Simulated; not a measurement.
# Ge3H4O8 at 3 levels of theory: results, times and hardware

Ge3H4O8 has 15 atoms, and is taken here as neutral and with spin multiplicity 1. A run at the PBE0-D4/def2-TZVP level (416 basis functions) needed 70 s, on 4 threads of an Intel Xeon at 2.5 GHz, building on an earlier run.

Neighbour distances: Ge–O 1.64 to 2.05 Å, O–O 1.46 to 1.47 Å, Ge–H 1.54 Å, O–H 0.98 to 1.01 Å. Single points, computed with an electronic-structure code. Settings: def2-TZVP (416 functions); no search from other starts; started from an earlier run. Hardware for each run: 4 threads of an Intel Xeon at 2.5 GHz.
- PBE-D4 (also forces): 32 s; energy −6833.89310 hartree, HOMO–LUMO gap 3.05 eV, dipole 3.96 D
- r²SCAN-D4: 43 s; energy −6835.10843 hartree, HOMO–LUMO gap 3.54 eV
- PBE0-D4: 70 s; energy −6833.98723 hartree, HOMO–LUMO gap 5.64 eV

No ratio to PBE-D4 is drawn for r²SCAN-D4 or PBE0-D4, since the runs differ in settings.

The PBE0-D4 run was launched with `dft run in.yaml --threads 4 --pin off --events-out ev --progress --plain --max-ram 6963MiB`.

Each time is the wall time of a single run on a host shared with other jobs, which makes it rough. The times of the program are those of a development build of December 2026. The results hold for the settings shown, and need not be converged.
